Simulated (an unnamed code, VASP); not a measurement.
# Si12CN15H at 4 levels of theory: results, times and hardware

The system is a supercell of composition Si12CN15H. A run at the HSE06 level (29 atoms, 1×1×1 shifted k mesh) needed 16 s in the unnamed code, on 8 threads of an Arm Neoverse N1, building on an earlier run.

Cell: 29 atoms, edges of 7.663, 7.663 and 5.852 Å, angles of 90°, 90° and 120°, 10.26 Å³ per atom. Single points with forces, computed with the unnamed code. Settings: a 1×1×1 shifted k mesh; no spin polarisation. Each one ran with 8 threads of an Arm Neoverse N1.
- PBE (plane waves to 550 eV with PAW (an earlier set)): 3.2 s; gap 5.22 eV, largest force 0.011 eV/Å
- r²SCAN (plane waves to 500 eV with PAW (an earlier set)): 4.2 s; gap 5.78 eV, largest force 0.336 eV/Å
- HSE06 (plane waves to 420 eV with PAW (an earlier set); started from an earlier run; also populations and analysis of states): 16 s; gap 6.71 eV, largest force 0.290 eV/Å

No ratio to PBE is drawn for r²SCAN or HSE06, since the runs differ in settings.

The cell is the same as above. Single points with forces and stress, computed with VASP 6.6.1. Settings: a 1×1×1 shifted k mesh; no spin polarisation; symmetry off. Each run used 1 MPI rank on an AMD EPYC (Zen 5).
- LDA (plane waves to 520 eV with PAW (C, H, N, Si)): pressure −3.9 GPa, largest force 0.278 eV/Å
- r²SCAN (plane waves to 580 eV with PAW (C, H, N, Si)): pressure −1.3 GPa, largest force 0.268 eV/Å
- HSE06 (plane waves to 520 eV with PAW (C, H, N, Si); PRECFOCK = Fast): pressure −3.1 GPa, largest force 0.227 eV/Å

The HSE06 (unnamed code) run was launched with `dft run input.yaml --threads 8 --pin off --max-ram 19783MiB --backend cpu --events-out ev --progress --plain --runs-dir out`.

Times are wall-clock times, each measured once on a host shared with other jobs, which makes it rough. The unnamed code was a development build of December 2026, and later builds may differ in speed. Gaps lie between the cell's highest filled and lowest empty level on the k mesh. The 1×1×1 mesh is coarse, and a denser one would cost more. Results belong to these settings; their convergence is not shown here.
